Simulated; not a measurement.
How long does HSE06 take for Si23AsO47?

The system is a supercell of composition Si23AsO47. A run at the HSE06 level (71 atoms, 1×1×1 k mesh) needed 72 s, on 8 threads of an Intel Xeon 6975P-C (Granite Rapids), building on an earlier run. Every run below took under five minutes.

Cell: 71 atoms, edges of 10.042, 10.042 and 11.019 Å, angles of 90°, 90° and 120°, 13.55 Å³ per atom. Single points with forces, run with an electronic-structure code. Settings: spin-polarised; total moment held. Each one ran with 8 threads of an Intel Xeon 6975P-C (Granite Rapids).

Method  Basis                         k mesh         Gap (eV)  Largest force (eV/Å)  Net moment (μB)  Wall time  Notes
PBE     PAW (an earlier set), 420 eV  2×2×2 shifted  1.29      0.032                 1.00             34 s       started from an earlier run; also populations, field gradients and analysis of states
r²SCAN  PAW (an earlier set), 500 eV  1×1×1          2.11      0.732                 1.00             11 s
HSE06   PAW (an earlier set), 420 eV  1×1×1          2.59      1.026                 1.00             72 s       started from an earlier run; also populations, field gradients and analysis of states

No ratio to PBE is drawn for r²SCAN or HSE06, since the runs differ in settings.

The HSE06 run was launched with:
    dft run input.yaml --threads 8 --pin off --max-ram 19783MiB --backend cpu --events-out ev --progress --plain --runs-dir out

Each time is the wall time of a single run on a host shared with other jobs, which makes it rough. The times of the program are those of a development build of December 2026. With spin, its times can include a search for a lower state. Gaps lie between the cell's highest filled and lowest empty level on the k mesh. The 1×1×1 mesh is coarse, and a denser one would cost more. The results hold for the settings shown, and need not be converged.
